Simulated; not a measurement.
Timings for RbAu: PBEsol and r²SCAN

The system is a crystal of composition RbAu. A relaxation of cell and atoms at the r²SCAN+rVV10 level (4 atoms, 8×8×8 k mesh) finished in 62 s, on 2 threads of an AMD EPYC 9R45 (Zen 5). Every run below took under five minutes.

Starting cell: 4 atoms, space group I4/mmm, edges of 7.684 Å, angles of 144.2°, 144.2° and 51.5°, 38.54 Å³ per atom. Relaxation of cell and atoms, run with an electronic-structure code. Further output: fields on a grid. Settings: plane waves to 500 eV with PAW; an 8×8×8 k mesh; no spin polarisation. r²SCAN+rVV10 took 62 s on 2 threads of an AMD EPYC 9R45 (Zen 5). Result: relaxed volume 38.33 Å³/atom, gap 0.96 eV.

Starting cell: 4 atoms, space group I4/mmm, edges of 7.514 Å, angles of 145.1°, 145.1° and 50.2°, 34.58 Å³ per atom. Relaxation of cell and atoms, computed with an electronic-structure code. Settings: plane waves to 420 eV with PAW; a 6×6×6 k mesh; no spin polarisation. PBEsol took 14 s on 2 threads of an AMD EPYC 9R45 (Zen 5). Result: relaxed volume 38.54 Å³/atom, gap 0.86 eV.

The r²SCAN+rVV10 run was launched with:
    dft run input.yaml --threads 2 --pin off --max-ram 2211MiB --backend cpu --events-out ev --progress --plain --runs-dir out

Times are wall-clock times, each measured once on a host shared with other jobs, which makes it rough. The times of the program are those of a development build of December 2026. Gaps are read on the k mesh, which can miss the band edges. Results belong to these settings; their convergence is not shown here.
